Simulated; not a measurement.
# What PBE and PBE0 cost for C10H22NiO4

C10H22NiO4 has 37 atoms, and is taken here with a charge of −1 and with spin multiplicity 2. A run at the PBE0-D4/def2-TZVP level (611 basis functions) took 8.5 s, on one NVIDIA H100 GPU and 2 threads of an AMD EPYC 7R13 (Zen 3). Every run below took under ten seconds.

Neighbour distances: Ni–O 1.80 to 1.97 Å, C–O 1.39 to 1.45 Å, C–C 1.53 to 1.54 Å, C–H 1.10 to 1.11 Å. Single points, computed with an electronic-structure code. Settings: def2-TZVP (611 functions); unrestricted; no search from other starts; density fitting. Hardware for each run: one NVIDIA H100 GPU and 2 threads of an AMD EPYC 7R13 (Zen 3).
- PBE-D4 (started from an earlier run): 6.5 s; energy −2202.75802 hartree
- revPBE-D4 (started from an earlier run): 6.5 s; energy −2203.60518 hartree
- r²SCAN-D4 (started from an earlier run): 8.0 s; energy −2203.43470 hartree
- BHLYP-D4 (started from an earlier run): 8.0 s; energy −2203.36216 hartree
- PBE0-D4: 8.5 s; energy −2202.79161 hartree
- r²SCANh-D4 (started from an earlier run): 9.5 s; energy −2203.37242 hartree

No ratio to PBE-D4 is drawn for the higher levels, because of different settings or a start from an earlier run. The highest filled level lies above zero in at least one run, where the extra charge is then held only by the finite basis.

The PBE0-D4 run was launched with `dft run in.yaml --threads 2 --pin off --events-out ev --progress --plain --max-ram 22528MiB --backend cuda --devices 0, --max-vram 18GiB`.

Times are wall-clock times, each measured once on a shared host, where other jobs can slow it. Other jobs may have used the GPU too. The program was a development build of December 2026, and later builds may differ in speed. Results belong to these settings; their convergence is not shown here.
